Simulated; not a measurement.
# Timings for RaBr2: LDA, r²SCAN and more

The system is a crystal of composition RaBr2. A run at the r²SCAN level (3 atoms, 8×8×8 k mesh) finished in 27 s, on 2 threads of an Intel Xeon Platinum 8259CL (Cascade Lake). Every run below took under a minute.

Cell: 3 atoms, space group I4/mmm, edges of 6.193 Å, angles of 138°, 138° and 61°, 35.13 Å³ per atom. Single points with forces, stress and populations, run with an electronic-structure code. Settings: plane waves to 600 eV with PAW; an 8×8×8 k mesh; no spin polarisation. Hardware for each run: 2 threads of an Intel Xeon Platinum 8259CL (Cascade Lake).

| Method | Gap (eV) | Pressure (GPa) | Largest force (eV/Å) | Wall time | Notes |
| --- | --- | --- | --- | --- | --- |
| LDA | 2.63 | −3.3 | 0.061 | 11 s |  |
| PBEsol | 2.71 | −2.0 | 0.039 | 13 s |  |
| r²SCAN | 3.25 | −0.4 | 0.025 | 27 s | also fields on a grid |

No ratio to LDA is drawn for r²SCAN, since the runs differ in settings. The gap is 0.62 eV wider with r²SCAN than with LDA.

The r²SCAN run was launched with `dft run input.yaml --threads 2 --pin off --max-ram 3072MiB --backend cpu --events-out ev --progress --plain --runs-dir out`.

Each time is the wall time of a single run on a host shared with other jobs, which makes it rough. The times of the program are those of a development build of December 2026. Gaps are read on the k mesh, which can miss the band edges. The results hold for the settings shown, and need not be converged.
